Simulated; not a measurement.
# BH2SeSF: results and run times by method

BH2SeSF (SMILES FB(S)[SeH]) has 6 atoms, and is taken here as neutral and with spin multiplicity 1. A run at the CCSD(T)/def2-TZVP level (159 basis functions) needed 73 s, on 2 threads of an Intel Xeon at 2.5 GHz (Skylake/Cascade Lake). Every run below took under five minutes.

Neighbour distances include: B–Se 1.96 Å, B–S 1.81 Å, B–F 1.33 Å, Se–H 1.47 Å. Single points, run with an electronic-structure code. Each one ran with 2 threads of an Intel Xeon at 2.5 GHz (Skylake/Cascade Lake).
- PBE0 (def2-TZVPD, 198 functions; also forces): 9.0 s; energy −2925.26697 hartree, HOMO–LUMO gap 6.76 eV, dipole 0.87 D
- CCSD(T) (def2-TZVP, 159 functions; 16 frozen orbitals): 73 s; energy −2923.68638 hartree, correlation energy −0.84541 hartree

No ratio is drawn from the two times, since the runs differ in settings.

Another geometry was used too. Neighbour distances include: B–Se 1.92 Å, B–S 1.80 Å, B–F 1.32 Å, Se–H 1.44 Å. Single point, computed with an electronic-structure code. Settings: def2-SVP (88 functions); no search from other starts. r²SCAN-D4 took 5.4 s on 2 threads of an Intel Xeon at 2.5 GHz (Skylake/Cascade Lake). Result: energy −2925.15079 hartree.

The CCSD(T)/def2-TZVP run was launched with `dft run input.yaml --threads 2 --pin off --max-ram 4350MiB --events-out events.jsonl --progress --plain --runs-dir runs`.

Times are wall-clock times, each measured once on a host shared with other jobs, which makes it rough. The program was a development build of December 2026, and later builds may differ in speed. Unless noted, its times include a search for a lower state from other starts. The results hold for the settings shown, and need not be converged.
